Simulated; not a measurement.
# CH4AlBSn: results and run times by method

CH4AlBSn has 8 atoms, and is taken here as neutral and with spin multiplicity 1. A run at the r²SCAN-D4/def2-SVP level (92 basis functions) took 6.3 s, on 1 thread of an AMD EPYC (Zen 3).

Neighbour distances include: Sn–C 2.02 Å, Al–C 2.01 Å, Al–B 2.42 Å, B–C 1.51 Å. Single points, run with an electronic-structure code. Hardware for each run: 1 thread of an AMD EPYC (Zen 3).
- r²SCAN-D4 (def2-SVP, 92 functions; no search from other starts; core potential): 6.3 s; energy −521.91172 hartree
- HF (STO-3G, 50 functions): 2.5 s; energy −6266.29362 hartree

No ratio is drawn from the two times, since the runs differ in settings.

The r²SCAN-D4/def2-SVP run was launched with `dft run input.yaml --threads 1 --pin off --max-ram 2610MiB --events-out events.jsonl --progress --plain --runs-dir runs`.

Each time is the wall time of a single run on a host shared with other jobs, which makes it rough. The program was a development build of December 2026, and later builds may differ in speed. Unless noted, its times include a search for a lower state from other starts. The results hold for the settings shown, and need not be converged.
